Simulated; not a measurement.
# MoN3H4F at 11 levels of theory: results, times and hardware

MoN3H4F (SMILES [NH]=[Mo](=[NH])([NH2])[F]) has 9 atoms, and is taken here as neutral and with spin multiplicity 1. A run at the CCSD(T)/def2-TZVPP level (236 basis functions) needed 3.4 min, on 4 threads of an Arm Neoverse V2. Every run below took under five minutes.

Neighbour distances: Mo–F 1.87 Å, Mo–N 1.72 to 1.93 Å, N–H 1.01 Å. Single points, run with an electronic-structure code. Settings: core potential. Hardware for each run: 4 threads of an Arm Neoverse V2.

| Method | Basis | Energy (hartree) | Correlation energy (hartree) | HOMO–LUMO gap (eV) | Dipole (D) | Wall time | Notes |
| --- | --- | --- | --- | --- | --- | --- | --- |
| LDA | def2-TZVPP (236 functions) | −332.88414 | – | 4.35 | – | 1.1 s |  |
| revPBE-D4 | def2-TZVPP (236 functions) | −334.97177 | – | 4.34 | – | 1.7 s |  |
| B97M-V | def2-TZVPP (236 functions) | −334.89722 | – | 4.75 | – | 8.0 s |  |
| r²SCAN-D4 | def2-TZVPP (236 functions) | −334.87634 | – | 4.67 | 3.20 | 3.9 s | also forces |
| HSE06-D4 | def2-TZVPP (236 functions) | −334.64157 | – | 5.63 | – | 2.5 s |  |
| PBE0-D4 | def2-TZVPP (236 functions) | −334.65441 | – | 6.41 | – | 2.3 s |  |
| r²SCAN0-D4 | def2-TZVPP (236 functions) | −334.75519 | – | 6.64 | – | 3.8 s |  |
| B2PLYP | def2-TZVPP (236 functions) | −334.70101 | – | – | – | 4.8 s | 4 frozen orbitals |
| MP2 | def2-QZVPP (429 functions) | −334.43500 | −1.62338 | – | – | 15 s | 4 frozen orbitals |
| RPA@PBE | def2-TZVPP (236 functions) | −334.86349 | −2.15104 | – | – | 4.7 s | 4 frozen orbitals |
| CCSD(T) | def2-TZVPP (236 functions) | −334.31616 | −1.52218 | – | – | 3.4 min | 4 frozen orbitals |

With matching settings and hardware, B2PLYP/def2-TZVPP took about 4.2 times as long as LDA/def2-TZVPP, RPA@PBE/def2-TZVPP about 4.1 times and CCSD(T)/def2-TZVPP about 180 times. No ratio to LDA/def2-TZVPP is drawn for r²SCAN-D4/def2-TZVPP or MP2/def2-QZVPP, since the runs differ in settings.

The CCSD(T)/def2-TZVPP run was launched with `dft run in.yaml --threads 4 --pin off --events-out ev --progress --plain --max-ram 10444MiB`.

Times are wall-clock times, each measured once on a host shared with other jobs, which makes it rough. The program was a development build of December 2026, and later builds may differ in speed. Unless noted, its times include a search for a lower state from other starts. The results hold for the settings shown, and need not be converged.
